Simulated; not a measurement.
# C5H6O3: results and run times by method

C5H6O3 (SMILES COc1cc(O)co1) has 14 atoms, and is taken here as neutral and with spin multiplicity 1. A run at the r²SCAN-D4/def2-SVP level (142 basis functions) finished in 1.8 s, on 4 threads of an Arm Neoverse V1. Every run below took under ten seconds.

Neighbour distances: C–O 1.34 to 1.42 Å, C–C 1.36 to 1.42 Å, O–H 0.96 Å, C–H 1.07 to 1.09 Å. Single points, run with an electronic-structure code. Each one ran with 4 threads of an Arm Neoverse V1.

| Method | Basis | Energy (hartree) | Wall time | Notes |
| --- | --- | --- | --- | --- |
| r²SCAN-D4 | def2-SVP (142 functions) | −419.22752 | 1.8 s | no search from other starts |
| HF | STO-3G (46 functions) | −412.00492 | 0.20 s |  |

No cost ratio is given, since the runs differ in settings.

The r²SCAN-D4/def2-SVP run was launched with `dft run input.yaml --threads 4 --pin off --max-ram 7830MiB --events-out events.jsonl --progress --plain --runs-dir runs`.

Times are wall-clock times, each measured once on a host shared with other jobs, which makes it rough. The program was a development build of December 2026, and later builds may differ in speed. Unless noted, its times include a search for a lower state from other starts. Results belong to these settings; their convergence is not shown here.
